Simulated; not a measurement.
# Sn2H3 at 4 levels of theory: results, times and hardware

Sn2H3 has 5 atoms, and is taken here with a charge of +1 and with spin multiplicity 1. A run at the CCSD(T)/def2-TZVPP level (142 basis functions) finished in 16 s, on 4 threads of an Arm Neoverse V2, building on an earlier run. Every run below took under a minute.

Neighbour distances: Sn–Sn 2.76 Å, Sn–H 1.72 to 1.77 Å. Single points, run with an electronic-structure code. Settings: core potential. Each one ran with 4 threads of an Arm Neoverse V2.

| Method | Basis | Energy (hartree) | Correlation energy (hartree) | HOMO–LUMO gap (eV) | Wall time | Notes |
| --- | --- | --- | --- | --- | --- | --- |
| PBE-D4 | def2-TZVP (118 functions) | −430.08550 | – | 0.99 | 0.70 s | no search from other starts; started from an earlier run |
| r²SCAN-D4 | def2-TZVP (118 functions) | −430.24574 | – | 1.33 | 1.5 s | no search from other starts; started from an earlier run |
| PBE0-D4 | def2-TZVP (118 functions) | −430.10318 | – | 2.69 | 0.85 s |  |
| CCSD(T) | def2-TZVPP (142 functions) | −428.80004 | −0.63254 | – | 16 s | 8 frozen orbitals; no search from other starts; started from an earlier run |

No ratio to PBE-D4/def2-TZVP is drawn for r²SCAN-D4/def2-TZVP, PBE0-D4/def2-TZVP or CCSD(T)/def2-TZVPP, because of different settings or a start from an earlier run.

The CCSD(T)/def2-TZVPP run was launched with `dft run in.yaml --threads 4 --pin off --events-out ev --progress --plain --max-ram 3916MiB`.

Each time is the wall time of a single run on a host shared with other jobs, which makes it rough. The times of the program are those of a development build of December 2026. Unless noted, its times include a search for a lower state from other starts. Results belong to these settings; their convergence is not shown here.
